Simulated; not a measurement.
# BSi2H7: results and run times by method

BSi2H7 has 10 atoms, and is taken here as neutral and with spin multiplicity 1. A run at the r²SCAN-D4/def2-SVP level (85 basis functions) took 1.5 s, on 2 threads of an Intel Xeon at 2.7 GHz.

Neighbour distances: Si–Si 2.29 Å, B–Si 2.02 Å, Si–H 1.47 to 1.49 Å, B–H 1.20 Å. Single points, run with an electronic-structure code. Each one ran with 2 threads of an Intel Xeon at 2.7 GHz.

| Method | Basis | Energy (hartree) | Wall time | Notes |
| --- | --- | --- | --- | --- |
| r²SCAN-D4 | def2-SVP (85 functions) | −607.65354 | 1.5 s | no search from other starts |
| HF | STO-3G (30 functions) | −599.54197 | 0.21 s |  |

No cost ratio is given, since the runs differ in settings.

The r²SCAN-D4/def2-SVP run was launched with `dft run input.yaml --threads 2 --pin off --max-ram 4350MiB --events-out events.jsonl --progress --plain --runs-dir runs`.

Each time is the wall time of a single run on a shared host, where other jobs can slow it. The program was a development build of December 2026, and later builds may differ in speed. Unless noted, its times include a search for a lower state from other starts. Results belong to these settings; their convergence is not shown here.
